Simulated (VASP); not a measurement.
# How long does r²SCAN take for Cd2ZnO3?

The system is a crystal of composition Cd2ZnO3. A run at the r²SCAN level (6 atoms, 12×12×6 k mesh) took 15 min in VASP, with 1 MPI rank on an Intel Xeon.

Cell: 6 atoms, space group P-3m1, edges of 3.259, 3.259 and 8.067 Å, angles of 90°, 90° and 120°, 12.36 Å³ per atom. Single points with forces and stress, computed with VASP 6.6.1. Settings: a 12×12×6 k mesh; no spin polarisation.

| Method | Basis | Gap (eV) | Pressure (GPa) | Largest force (eV/Å) | Wall time | Hardware | Notes |
| --- | --- | --- | --- | --- | --- | --- | --- |
| LDA | PAW (Cd, O, Zn), 520 eV | none | −10.7 | 0.035 | 85 s | 1 MPI rank, Intel Xeon 6975P-C (Granite Rapids) |  |
| PBE | PAW (Cd, O, Zn), 520 eV | none | 1.2 | 0.045 | 83 s | 1 MPI rank, Intel Xeon 6975P-C (Granite Rapids) |  |
| r²SCAN | PAW (Cd, O, Zn), 660 eV | 0.25 | −4.8 | 0.021 | 15 min | 1 MPI rank, Intel Xeon | also fields on a grid |

No ratio to PBE is drawn for r²SCAN, since the runs differ in hardware and settings. The time of r²SCAN includes a first step with PBE, which took 3.6 min.

Each step of the r²SCAN run was launched with `mpirun -np 1 vasp_std > vasp.out`.

Each time is the wall time of a single run on a shared host, where other jobs can slow it. Gaps are read on the k mesh, which can miss the band edges. The results hold for the settings shown, and need not be converged.
